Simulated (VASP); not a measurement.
# OCl: results and run times by method

The system is a crystal of composition OCl. A run at the r²SCAN level (2 atoms, 15×15×15 k mesh) needed 67 s in VASP, with 1 MPI rank on an AMD EPYC 9R45 (Zen 5). Every run below took under five minutes.

Cell: 2 atoms, space group Pm-3m, edges of 3.185 Å, angles of 90°, 16.16 Å³ per atom. Single points with populations, run with VASP 6.6.1. Settings: a 16×16×16 k mesh; spin-polarised.

| Method | Basis | Gap (eV) | Pressure (GPa) | Net moment (μB) | Wall time | Hardware |
| --- | --- | --- | --- | --- | --- | --- |
| PBE-D3(BJ) | PAW (Cl, O), 600 eV | none | 0.1 | 3.00 | 2.2 min | 1 MPI rank, Intel Xeon Platinum 8375C (Ice Lake) |
| PBEsol | PAW (Cl, O), 520 eV | none | −2.6 | 3.00 | 65 s | 1 MPI rank, Intel Xeon Platinum 8488C (Sapphire Rapids) |

No cost ratio is given, since the runs differ in hardware and settings.

Another cell: 2 atoms, space group Pm-3m, edges of 2.926 Å, angles of 90°, 12.52 Å³ per atom. Single point with fields on a grid, run with VASP 6.6.1. Settings: plane waves to 520 eV with PAW (Cl, O); a 15×15×15 k mesh; no spin polarisation. r²SCAN took 67 s with 1 MPI rank on an AMD EPYC 9R45 (Zen 5). Result: no gap, pressure −0.3 GPa.

The time of r²SCAN includes a first step with PBE, which took 13 s.

Each step of the r²SCAN run was launched with `mpirun -np 1 vasp_std > vasp.out`.

Times are wall-clock times, each measured once on a host shared with other jobs, which makes it rough. The results hold for the settings shown, and need not be converged.
